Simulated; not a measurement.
# What PBE and PBE0 cost for C3H4O3Sn

C3H4O3Sn has 11 atoms, and is taken here with a charge of +1 and with spin multiplicity 2. A run at the PBE0/def2-SVPD level (193 basis functions) needed 43 s, on 2 threads of an Arm Neoverse N1.

Neighbour distances include: Sn–O 2.01 to 2.20 Å, C–O 1.26 Å, C–C 1.40 Å, O–H 0.96 Å. Single point, run with an electronic-structure code. Settings: def2-SVPD (193 functions); unrestricted; core potential. PBE0 took 43 s on 2 threads of an Arm Neoverse N1. Result: energy −555.82642 hartree.

Another geometry was used too. Neighbour distances include: Sn–O 1.99 to 2.17 Å, C–O 1.26 Å, C–C 1.39 Å, O–H 0.96 Å. Single point, run with an electronic-structure code. Settings: def2-TZVP (260 functions); unrestricted; core potential. PBE took 8.5 s on 4 threads of an Intel Xeon 6975P-C (Granite Rapids). Result: energy −556.21644 hartree.

The PBE0/def2-SVPD run was launched with `dft run input.yaml --threads 2 --pin off --max-ram 6090MiB --events-out events.jsonl --progress --plain --runs-dir runs`.

Times are wall-clock times, each measured once on a host shared with other jobs, which makes it rough. The program was a development build of December 2026, and later builds may differ in speed. Unless noted, its times include a search for a lower state from other starts. The results hold for the settings shown, and need not be converged.
